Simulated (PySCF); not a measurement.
# C7H7NO2: results and run times by method

C7H7NO2 (SMILES CC(=O)Oc1ccncc1) has 17 atoms, and is taken here as neutral and with spin multiplicity 1. An NMR calculation at the PBE0/pcSseg-1 level (205 basis functions) finished in 29 s in PySCF, on 1 thread of an AMD EPYC 7B13 (Zen 3). Every run below took under a minute.

Neighbour distances: C–O 1.20 to 1.38 Å, C–N 1.32 Å, C–C 1.38 to 1.50 Å, C–H 1.08 to 1.09 Å. NMR calculations, computed with PySCF 2.14.0 (with in-house routines). Settings: density fitting. Each one ran with 1 thread of an AMD EPYC 7B13 (Zen 3).

| Method | Basis | Mean C shielding (ppm) | Mean H shielding (ppm) | HOMO–LUMO gap (eV) | Wall time | Notes |
| --- | --- | --- | --- | --- | --- | --- |
| BP86 | 6-31G* (154 functions) | 75.3 | 26.92 | 3.98 | 34 s |  |
| PBE0 | pcSseg-1 (205 functions) | 54.9 | 25.84 | 6.64 | 29 s | continuum solvent, chloroform; also field gradients |

No cost ratio is given, since the runs differ in settings.

Times are wall-clock times, each measured once on a shared host, where other jobs can slow it. The results hold for the settings shown, and need not be converged.
